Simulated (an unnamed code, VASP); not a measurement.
# Timings for GeSi5: r²SCAN

The system is a crystal of composition GeSi5. A run at the r²SCAN level (6 atoms, 14×14×14 k mesh) needed 3.4 min in the unnamed code, on 1 thread of an Intel Xeon at 2.5 GHz (Skylake/Cascade Lake).

Starting cell: 6 atoms, space group I-4m2, edges of 8.636 Å, angles of 154.1°, 154.1° and 36.9°, 20.38 Å³ per atom. Relaxation of cell and atoms, computed with VASP 6.6.1. Settings: plane waves to 600 eV with PAW (Ge_d, Si); a 6×6×6 k mesh; no spin polarisation; PBE. Result: relaxed volume 20.91 Å³/atom, gap 0.57 eV.

Another cell: 6 atoms, space group I-4m2, edges of 8.715 Å, angles of 154.2°, 154.2° and 36.9°, 20.93 Å³ per atom. Single point with forces and stress, computed with the unnamed code. Settings: plane waves to 500 eV with PAW; a 14×14×14 k mesh; no spin polarisation. r²SCAN took 3.4 min on 1 thread of an Intel Xeon at 2.5 GHz (Skylake/Cascade Lake). Result: gap 0.76 eV, pressure −1.7 GPa, largest force 0.088 eV/Å.

The r²SCAN run was launched with `dft run input.yaml --threads 1 --pin off --max-ram 2560MiB --backend cpu --events-out ev --progress --plain --runs-dir out`.

Times are wall-clock times, each measured once on a host shared with other jobs, which makes it rough. The times of the unnamed code are those of a development build of December 2026. Gaps are read on the k mesh, which can miss the band edges. Results belong to these settings; their convergence is not shown here.
